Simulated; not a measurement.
# MgSiH2F: results and run times by method

MgSiH2F has 5 atoms, and is taken here as neutral and with spin multiplicity 2. A run at the CCSD(T)/def2-TZVPP level (133 basis functions) needed 42 s, on 2 threads of an Intel Xeon Platinum 8488C (Sapphire Rapids). Every run below took under a minute.

Neighbour distances: Mg–Si 2.60 Å, Mg–F 2.22 Å, Si–H 1.52 Å, F–H 0.98 Å. Single points, computed with an electronic-structure code. Settings: def2-TZVPP (133 functions); unrestricted. Each one ran with 2 threads of an Intel Xeon Platinum 8488C (Sapphire Rapids).
- PBE-D4: 3.0 s; energy −590.23934 hartree
- r²SCAN-D4: 10 s; energy −590.50299 hartree
- B3LYP-D4: 4.1 s; energy −590.64692 hartree
- PBE0-D4: 3.3 s; energy −590.27738 hartree
- ωB97M-V: 16 s; energy −590.52763 hartree
- CCSD(T) (7 frozen orbitals): 42 s; energy −589.73631 hartree, correlation energy −0.60199 hartree

No ratio to PBE-D4 is drawn for the higher levels, because of different settings or searches for a lower state. ⟨S²⟩ of the unrestricted determinant reaches 1.56, against 0.75 for a pure spin state. The T1 diagnostic reaches 0.047, so coupled cluster is less dependable here than usual.

The CCSD(T) run was launched with `dft run in.yaml --threads 2 --pin off --events-out ev --progress --plain --max-ram 4352MiB`.

Times are wall-clock times, each measured once on a shared host, where other jobs can slow it. The program was a development build of December 2026, and later builds may differ in speed. Unless noted, its times include a search for a lower state from other starts. Results belong to these settings; their convergence is not shown here.
